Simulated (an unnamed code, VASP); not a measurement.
# How long does r²SCAN take for Zn6S6?

The system is a slab of composition Zn6S6. A relaxation of the atoms at the r²SCAN level (12 atoms, 8×4×1 k mesh) needed 2.1 min in the unnamed code, on 4 threads of an Intel Xeon 6975P-C (Granite Rapids).

Starting cell: 12 atoms, edges of 3.808, 6.243 and 21.695 Å, angles of 90°. Relaxation of the atoms, run with the unnamed code. Further output: fields on a grid. Settings: plane waves to 500 eV with PAW (an earlier set); an 8×4×1 k mesh; no spin polarisation. r²SCAN took 2.1 min on 4 threads of an Intel Xeon 6975P-C (Granite Rapids). Result: gap 2.82 eV.

Another structure of this composition, at the start: 12 atoms, edges of 3.800, 6.230 and 21.679 Å, angles of 90°. Relaxation of the atoms, run with VASP 6.6.1. Settings: plane waves to 450 eV with PAW (S, Zn); an 8×4×1 k mesh; no spin polarisation; PBE, with 1 MPI rank on an Intel Xeon. Result: gap 2.26 eV.

The r²SCAN run was launched with `dft run input.yaml --threads 4 --pin off --max-ram 10240MiB --backend cpu --events-out ev --progress --plain --runs-dir out`.

Each time is the wall time of a single run on a shared host, where other jobs can slow it. The times of the unnamed code are those of a development build of December 2026. Gaps lie between the cell's highest filled and lowest empty level on the k mesh. Results belong to these settings; their convergence is not shown here.
